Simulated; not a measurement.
# What PBE and CCSD(T) cost for LiSiH3Te

LiSiH3Te has 6 atoms, and is taken here as neutral and with spin multiplicity 1. A run at the CCSD(T)/def2-TZVPP level (153 basis functions) took 33 s, on 2 threads of an Arm Neoverse V1. Every run below took under a minute.

Neighbour distances: Si–Te 2.55 Å, Li–Si 2.47 Å, Te–H 1.69 Å, Si–H 1.54 Å. Single points, computed with an electronic-structure code. Settings: def2-TZVPP (153 functions); core potential. Each one ran with 2 threads of an Arm Neoverse V1.

| Method | Energy (hartree) | Correlation energy (hartree) | HOMO–LUMO gap (eV) | Wall time | Notes |
| --- | --- | --- | --- | --- | --- |
| PBE-D4 | −566.60489 | – | – | 1.9 s |  |
| r²SCAN-D4 | −566.84905 | – | – | 3.9 s |  |
| B3LYP-D4 | −566.90525 | – | – | 2.6 s |  |
| PBE0-D4 | −566.64977 | – | 3.01 | 2.4 s |  |
| ωB97M-V | −566.70367 | – | – | 10 s |  |
| CCSD(T) | −565.72609 | −0.68118 | – | 33 s | 9 frozen orbitals |

On like hardware and at like settings, r²SCAN-D4 took about 2.1 times as long as PBE-D4, ωB97M-V about 5.3 times and CCSD(T) about 17 times.

The CCSD(T) run was launched with `dft run in.yaml --threads 2 --pin off --events-out ev --progress --plain --max-ram 4352MiB`.

Times are wall-clock times, each measured once on a shared host, where other jobs can slow it. The program was a development build of December 2026, and later builds may differ in speed. Unless noted, its times include a search for a lower state from other starts. The results hold for the settings shown, and need not be converged.
